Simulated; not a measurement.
# How long does r²SCAN take for K7?

The system is a slab of composition K7. A run at the r²SCAN level (7 atoms, 11×11×1 k mesh) finished in 1.8 min, on 4 threads of an Intel Xeon at 2.5 GHz (Skylake/Cascade Lake). Every run below took under five minutes.

Starting cell: 7 atoms, edges of 5.230, 4.529 and 42.189 Å, angles of 90°, 90° and 54.7°. Relaxation of the atoms, run with an electronic-structure code. Settings: plane waves to 420 eV with PAW (an earlier set); an 11×11×1 k mesh; no spin polarisation. PBEsol took 91 s on 4 threads of an Intel Xeon at 2.5 GHz (Skylake/Cascade Lake). Result: no gap.

Another structure of this composition: 7 atoms, edges of 5.338, 4.623 and 42.646 Å, angles of 90°, 90° and 54.7°. Single point with forces, run with an electronic-structure code. Settings: plane waves to 500 eV with PAW (an earlier set); an 11×11×1 k mesh; no spin polarisation. r²SCAN took 1.8 min on 4 threads of an Intel Xeon at 2.5 GHz (Skylake/Cascade Lake). Result: no gap, largest force 0.023 eV/Å.

The r²SCAN run was launched with `dft run input.yaml --threads 4 --pin off --max-ram 10240MiB --backend cpu --events-out ev --progress --plain --runs-dir out`.

Times are wall-clock times, each measured once on a shared host, where other jobs can slow it. The times of the program are those of a development build of December 2026. The results hold for the settings shown, and need not be converged.
